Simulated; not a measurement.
# How long does PBE0 take for C6H10Si?

C6H10Si (SMILES [SiH3]C1=CC=CCC1) has 17 atoms, and is taken here as neutral and with spin multiplicity 3, which need not be its ground state. A run at the PBE0/def2-SVPD level (224 basis functions) took 28 s, on 2 threads of an Arm Neoverse V1. Every run below took under a minute.

Neighbour distances: Si–C 1.87 Å, C–C 1.35 to 1.53 Å, Si–H 1.49 to 1.50 Å, C–H 1.09 to 1.11 Å. Single point, run with an electronic-structure code. Settings: def2-SVPD (224 functions); unrestricted. PBE0 took 28 s on 2 threads of an Arm Neoverse V1. Result: energy −523.35903 hartree.

Another geometry was used too. Neighbour distances: Si–C 1.88 Å, C–C 1.33 to 1.53 Å, Si–H 1.46 to 1.47 Å, C–H 1.08 to 1.10 Å. Single point, run with an electronic-structure code. Settings: def2-SVP (152 functions); unrestricted; no search from other starts. r²SCAN-D4 took 13 s on 2 threads of an Arm Neoverse V1. Result: energy −523.58094 hartree.

The PBE0/def2-SVPD run was launched with `dft run input.yaml --threads 2 --pin off --max-ram 5220MiB --events-out events.jsonl --progress --plain --runs-dir runs`.

Each time is the wall time of a single run on a shared host, where other jobs can slow it. The times of the program are those of a development build of December 2026. Unless noted, its times include a search for a lower state from other starts. The results hold for the settings shown, and need not be converged.
